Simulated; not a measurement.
# SiHSOF: results and run times by method

SiHSOF (SMILES O=[Si](F)S) has 5 atoms, and is taken here as neutral and with spin multiplicity 1. A run at the CCSD(T)/def2-TZVPP level (160 basis functions) took 31 s, on 1 thread of an Intel Xeon Platinum 8488C (Sapphire Rapids).

Neighbour distances: Si–S 2.09 Å, Si–F 1.61 Å, Si–O 1.53 Å, S–H 1.35 Å. Single points, run with an electronic-structure code. Each run used 1 thread of an Intel Xeon Platinum 8488C (Sapphire Rapids).
- PBE0 (def2-TZVPD, 178 functions; also forces): 5.1 s; energy −863.12718 hartree, HOMO–LUMO gap 6.98 eV, dipole 3.27 D
- CCSD(T) (def2-TZVPP, 160 functions; 12 frozen orbitals): 31 s; energy −862.37210 hartree, correlation energy −0.82018 hartree

No cost ratio is given, since the runs differ in settings.

Another geometry was used too. Neighbour distances: Si–S 2.10 Å, Si–F 1.59 Å, Si–O 1.50 Å, S–H 1.33 Å. Single point, run with an electronic-structure code. Settings: def2-SVP (69 functions); no search from other starts. r²SCAN-D4 took 2.0 s on 1 thread of an Intel Xeon Platinum 8488C (Sapphire Rapids). Result: energy −862.95811 hartree.

The CCSD(T)/def2-TZVPP run was launched with `dft run input.yaml --threads 1 --pin off --max-ram 2610MiB --events-out events.jsonl --progress --plain --runs-dir runs`.

Each time is the wall time of a single run on a host shared with other jobs, which makes it rough. The program was a development build of December 2026, and later builds may differ in speed. Unless noted, its times include a search for a lower state from other starts. Results belong to these settings; their convergence is not shown here.
